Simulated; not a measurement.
# What PBE and PBE0 cost for C7H20InN

C7H20InN has 29 atoms, and is taken here with a charge of +1 and with spin multiplicity 2. A run at the PBE0-D4/def2-TZVP level (418 basis functions) finished in 3.1 min, on 4 threads of an Arm Neoverse V1. Every run below took under five minutes.

Neighbour distances include: In–N 2.41 Å, In–C 2.21 Å, C–N 1.47 Å, C–C 1.53 Å. Single points, computed with an electronic-structure code. Settings: def2-TZVP (418 functions); unrestricted; no search from other starts; core potential. Each one ran with 4 threads of an Arm Neoverse V1.
- PBE-D4 (started from an earlier run): 25 s; energy −523.05583 hartree
- B97M-V (started from an earlier run): 95 s; energy −523.49634 hartree
- PBE0-D4: 3.1 min; energy −523.10465 hartree

No ratio to PBE-D4 is drawn for B97M-V or PBE0-D4, because of different settings or a start from an earlier run.

The PBE0-D4 run was launched with `dft run in.yaml --threads 4 --pin off --events-out ev --progress --plain --max-ram 6963MiB`.

Times are wall-clock times, each measured once on a host shared with other jobs, which makes it rough. The times of the program are those of a development build of December 2026. The results hold for the settings shown, and need not be converged.
